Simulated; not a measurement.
# Timings for ZnSnP2: PBE, HSE06 and more

The system is a crystal of composition ZnSnP2. A run at the HSE06 level (4 atoms, 6×6×6 k mesh) finished in 4.0 min, on 4 threads of an Arm Neoverse V1. Every run below took under ten minutes.

Cell: 4 atoms, space group R3m, edges of 6.926 Å, angles of 33.6°, 22.64 Å³ per atom. Single points with forces and stress, computed with an electronic-structure code. Settings: no spin polarisation.

| Method | Basis | k mesh | Gap (eV) | Pressure (GPa) | Largest force (eV/Å) | Wall time | Hardware | Notes |
| --- | --- | --- | --- | --- | --- | --- | --- | --- |
| PBE | PAW, 420 eV | 8×8×8 | none | 2.0 | 0.162 | 5.7 s | 4 threads, Arm Neoverse V1 | also bands on a path and fields on a grid |
| r²SCAN | PAW, 500 eV | 6×6×6 | 0.11 | 0.0 | 0.004 | 10 s | 2 threads, Arm Neoverse V1 |  |
| HSE06 | PAW, 420 eV | 6×6×6 | 0.52 | 0.4 | 0.195 | 4.0 min | 4 threads, Arm Neoverse V1 | also bands on a path and fields on a grid |

No ratio to PBE is drawn for r²SCAN or HSE06, since the runs differ in hardware or settings.

The starting cell is the same as above. Relaxation of cell and atoms, computed with an electronic-structure code. Further output: fields on a grid. Settings: plane waves to 420 eV with PAW; a 4×4×4 k mesh; no spin polarisation. HSE06 took 7.1 min on 2 threads of an Arm Neoverse N1. Result: relaxed volume 22.88 Å³/atom, gap 0.48 eV.

Starting cell: 4 atoms, space group R3m, edges of 6.990 Å, angles of 33.6°, 23.27 Å³ per atom. Relaxations of cell and atoms, computed with an electronic-structure code. Settings: a 6×6×6 k mesh; no spin polarisation. Hardware for each run: 2 threads of an Arm Neoverse N1.

| Method | Basis | Relaxed volume (Å³/atom) | Gap (eV) | Wall time | Notes |
| --- | --- | --- | --- | --- | --- |
| PBEsol | PAW, 420 eV | 22.29 | none | 35 s |  |
| r²SCAN | PAW, 500 eV | 22.64 | 0.11 | 1.7 min | also fields on a grid |

No ratio is drawn from the two times, since the runs differ in settings.

The HSE06 (single point) run was launched with `dft run input.yaml --threads 4 --pin off --max-ram 4608MiB --backend cpu --events-out ev --progress --plain --runs-dir out`.

Each time is the wall time of a single run on a shared host, where other jobs can slow it. The program was a development build of December 2026, and later builds may differ in speed. Gaps are read on the k mesh, which can miss the band edges. The results hold for the settings shown, and need not be converged.
